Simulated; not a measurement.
What HF and r²SCAN cost for C2H3FLi

C2H3FLi has 7 atoms, and is taken here with a charge of −1 and with spin multiplicity 1. A run at the r²SCAN-D4/def2-SVPD level (99 basis functions) needed 2.4 s, on 1 thread of an Arm Neoverse V2. Every run below took under ten seconds.

Neighbour distances: C–F 1.38 Å, C–C 1.21 Å, Li–C 2.00 Å, Li–H 1.49 Å. No bond of normal length joins C2HFLi, H and H, which come within 0.80 Å. Single points, computed with an electronic-structure code. Each one ran with 1 thread of an Arm Neoverse V2.

Method     Basis                     Energy (hartree)  Wall time  Notes
r²SCAN-D4  def2-SVPD (99 functions)  −185.01708        2.4 s      no search from other starts
HF         STO-3G (23 functions)     −181.68392        0.10 s

No ratio is drawn from the two times, since the runs differ in settings.

The r²SCAN-D4/def2-SVPD run was launched with:
    dft run input.yaml --threads 1 --pin off --max-ram 2610MiB --events-out events.jsonl --progress --plain --runs-dir runs

Times are wall-clock times, each measured once on a shared host, where other jobs can slow it. The times of the program are those of a development build of December 2026. Unless noted, its times include a search for a lower state from other starts. The results hold for the settings shown, and need not be converged.
